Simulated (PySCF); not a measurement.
# C5H9FO: results and run times by method

C5H9FO (SMILES CC(=CCO)CF) has 16 atoms, and is taken here as neutral and with spin multiplicity 1. An NMR calculation at the PBE0/pcSseg-1 level (164 basis functions) took 36 s in PySCF, on 1 thread of an Intel Xeon Platinum 8259CL (Cascade Lake).

Neighbour distances include: C–F 1.38 Å, C–O 1.41 Å, C–C 1.33 to 1.51 Å, O–H 0.97 Å. NMR calculations with field gradients, run with PySCF 2.14.0 (with in-house routines). Settings: pcSseg-1 (164 functions); density fitting. Hardware for each run: 1 thread of an Intel Xeon Platinum 8259CL (Cascade Lake).
- B97-D (also a triplet excitation): 44 s; mean C shielding 90.5 ppm, mean H shielding 28.23 ppm, HOMO–LUMO gap 4.67 eV
- PBE0 (also fields on a grid): 36 s; mean C shielding 94.2 ppm, mean H shielding 28.13 ppm, HOMO–LUMO gap 7.08 eV

No cost ratio is given, since the runs differ in settings.

Each time is the wall time of a single run on a shared host, where other jobs can slow it. The results hold for the settings shown, and need not be converged.
